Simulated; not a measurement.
How long does CCSD(T) take for C2HPSi?

C2HPSi (SMILES C1=C2P=[Si]12) has 5 atoms, and is taken here as neutral and with spin multiplicity 1. A run at the CCSD(T)/def2-TZVPP level (160 basis functions) took 18 s, on 1 thread of an Intel Xeon 6975P-C (Granite Rapids).

Neighbour distances include: Si–P 2.19 Å, C–P 1.74 Å, Si–C 1.97 to 2.02 Å, C–C 1.28 Å. Single points, computed with an electronic-structure code. Each one ran with 1 thread of an Intel Xeon 6975P-C (Granite Rapids).

Method   Basis                       Energy (hartree)  Correlation energy (hartree)  HOMO–LUMO gap (eV)  Dipole (D)  Wall time  Notes
PBE0     def2-TZVPD (169 functions)  −707.25621        –                             3.41                2.08        4.8 s      also forces
CCSD(T)  def2-TZVPP (160 functions)  −706.52188        −0.60781                      –                   –           18 s       12 frozen orbitals

No ratio is drawn from the two times, since the runs differ in settings.

The CCSD(T)/def2-TZVPP run was launched with:
    dft run input.yaml --threads 1 --pin off --max-ram 2610MiB --events-out events.jsonl --progress --plain --runs-dir runs

Times are wall-clock times, each measured once on a shared host, where other jobs can slow it. The times of the program are those of a development build of December 2026. Unless noted, its times include a search for a lower state from other starts. Results belong to these settings; their convergence is not shown here.
